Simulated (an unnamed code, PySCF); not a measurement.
# CH11ClSi4 at 4 levels of theory: results, times and hardware

CH11ClSi4 (SMILES C[Si]([SiH3])([SiH3])[SiH2]Cl) has 17 atoms, and is taken here as neutral and with spin multiplicity 1. A run at the CCSD(T)/def2-SVP level (159 basis functions) finished in 14 s in the unnamed code, on 4 threads of an Intel Xeon Platinum 8375C (Ice Lake).

Neighbour distances include: Si–Cl 2.09 Å, Si–Si 2.34 to 2.35 Å, Si–C 1.90 Å, Si–H 1.49 to 1.50 Å. Single points, run with the unnamed code. Each one ran with 4 threads of an Intel Xeon Platinum 8375C (Ice Lake).
- MP2 (def2-TZVPP, 395 functions; 26 frozen orbitals): 9.3 s; energy −1660.50079 hartree, correlation energy −0.87238 hartree
- CCSD(T) (def2-SVP, 159 functions; 26 frozen orbitals): 14 s; energy −1659.82397 hartree, correlation energy −0.80676 hartree

No ratio is drawn from the two times, since the runs differ in settings.

Another geometry was used too. Neighbour distances include: Si–Cl 2.04 Å, Si–Si 2.34 to 2.35 Å, Si–C 1.92 Å, Si–H 1.46 to 1.47 Å. NMR calculation with field gradients and fields on a grid, computed with PySCF 2.14.0 (with in-house routines). Settings: pcSseg-1 (192 functions); density fitting; PBE0. Result: mean C shielding 193.3 ppm, mean H shielding 28.69 ppm, HOMO–LUMO gap 6.88 eV.

Neighbour distances include: Si–Cl 2.04 Å, Si–Si 2.34 to 2.35 Å, Si–C 1.92 Å, Si–H 1.46 to 1.47 Å. Single point, run with the unnamed code. Settings: def2-SVP (159 functions); no search from other starts. r²SCAN-D4 took 1.7 s on 4 threads of an Intel Xeon Platinum 8375C (Ice Lake). Result: energy −1662.24252 hartree.

The CCSD(T)/def2-SVP run was launched with `dft run input.yaml --threads 4 --pin off --max-ram 7830MiB --events-out events.jsonl --progress --plain --runs-dir runs`.

Times are wall-clock times, each measured once on a shared host, where other jobs can slow it. The times of the unnamed code are those of a development build of December 2026. Unless noted, its times include a search for a lower state from other starts. Results belong to these settings; their convergence is not shown here.
